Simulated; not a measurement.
# How long does CCSD(T) take for C5H4Cl2F2?

C5H4Cl2F2 (SMILES C=C1C(F)C(Cl)C1(F)Cl) has 13 atoms, and is taken here as neutral and with spin multiplicity 1. A run at the CCSD(T)/def2-SVP level (154 basis functions) took 54 s, on 4 threads of an Arm Neoverse V1. Every run below took under a minute.

Neighbour distances: C–Cl 1.78 to 1.82 Å, C–F 1.34 to 1.36 Å, C–C 1.33 to 1.57 Å, C–H 1.09 to 1.10 Å. Single points, computed with an electronic-structure code. Each run used 4 threads of an Arm Neoverse V1.
- MP2 (def2-TZVPP, 357 functions; 17 frozen orbitals): 14 s; energy −1311.32764 hartree, correlation energy −1.67253 hartree
- CCSD(T) (def2-SVP, 154 functions; 17 frozen orbitals): 54 s; energy −1310.27066 hartree, correlation energy −1.39599 hartree

No cost ratio is given, since the runs differ in settings.

Another geometry was used too. Neighbour distances: C–Cl 1.77 to 1.79 Å, C–F 1.35 to 1.36 Å, C–C 1.32 to 1.55 Å, C–H 1.08 to 1.10 Å. Single point, run with an electronic-structure code. Settings: def2-SVP (154 functions); no search from other starts. r²SCAN-D4 took 2.4 s on 4 threads of an Arm Neoverse V1. Result: energy −1312.12272 hartree.

The CCSD(T)/def2-SVP run was launched with `dft run input.yaml --threads 4 --pin off --max-ram 7830MiB --events-out events.jsonl --progress --plain --runs-dir runs`.

Times are wall-clock times, each measured once on a host shared with other jobs, which makes it rough. The times of the program are those of a development build of December 2026. Unless noted, its times include a search for a lower state from other starts. Results belong to these settings; their convergence is not shown here.
